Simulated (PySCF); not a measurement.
# C5H6F4: results and run times by method

C5H6F4 (SMILES FCCC=CC(F)(F)F) has 15 atoms, and is taken here as neutral and with spin multiplicity 1. A TDDFT calculation at the PBE0/def2-SVPD level (240 basis functions) needed 37 s in PySCF, on 1 thread of an AMD EPYC 7B13 (Zen 3). Every run below took under a minute.

Neighbour distances: C–F 1.34 to 1.37 Å, C–C 1.32 to 1.53 Å, C–H 1.08 to 1.09 Å. TDDFT calculations with polarisability, computed with PySCF 2.14.0 (with in-house routines). Settings: density fitting. Hardware for each run: 1 thread of an AMD EPYC 7B13 (Zen 3).

| Method | Basis | Lowest singlet excitation (eV) | HOMO–LUMO gap (eV) | Wall time | Notes |
| --- | --- | --- | --- | --- | --- |
| LDA | def2-SVPD (240 functions) | 6.30 | 5.38 | 32 s | 3 singlets |
| PBE0 | def2-SVPD (240 functions) | 7.32 | 7.68 | 37 s | 6 singlets and 2 triplets |
| ωB97X | 6-31G (93 functions) | 8.36 | 12.52 | 8.1 s | 3 singlets; Tamm–Dancoff |

No ratio to LDA/def2-SVPD is drawn for PBE0/def2-SVPD or ωB97X/6-31G, since the runs differ in settings.

Each time is the wall time of a single run on a host shared with other jobs, which makes it rough. Results belong to these settings; their convergence is not shown here.
